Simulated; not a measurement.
# What r²SCAN and CCSD(T) cost for C5H6GeN2

C5H6GeN2 (SMILES C#Cc1n[nH]c[c]1[GeH3]) has 14 atoms, and is taken here as neutral and with spin multiplicity 1. A run at the CCSD(T)/def2-SVP level (160 basis functions) finished in 2.1 min, on 2 threads of an Arm Neoverse V2. Every run below took under five minutes.

Neighbour distances include: Ge–C 1.94 Å, N–N 1.33 Å, C–N 1.34 to 1.36 Å, C–C 1.21 to 1.44 Å. Single points, computed with an electronic-structure code. Each run used 2 threads of an Arm Neoverse V2.
- MP2 (def2-TZVPP, 349 functions; 16 frozen orbitals): 28 s; energy −2378.54364 hartree, correlation energy −1.43791 hartree
- CCSD(T) (def2-SVP, 160 functions; 16 frozen orbitals): 2.1 min; energy −2377.78971 hartree, correlation energy −1.28535 hartree

No ratio is drawn from the two times, since the runs differ in settings.

Another geometry was used too. Neighbour distances include: Ge–C 1.93 Å, N–N 1.33 Å, C–N 1.32 to 1.35 Å, C–C 1.20 to 1.42 Å. Single point, run with an electronic-structure code. Settings: def2-SVP (160 functions); no search from other starts. r²SCAN-D4 took 4.5 s on 2 threads of an Arm Neoverse V2. Result: energy −2379.88759 hartree, HOMO–LUMO gap 5.01 eV.

The CCSD(T)/def2-SVP run was launched with `dft run input.yaml --threads 2 --pin off --max-ram 5220MiB --events-out events.jsonl --progress --plain --runs-dir runs`.

Each time is the wall time of a single run on a shared host, where other jobs can slow it. The program was a development build of December 2026, and later builds may differ in speed. Unless noted, its times include a search for a lower state from other starts. The results hold for the settings shown, and need not be converged.
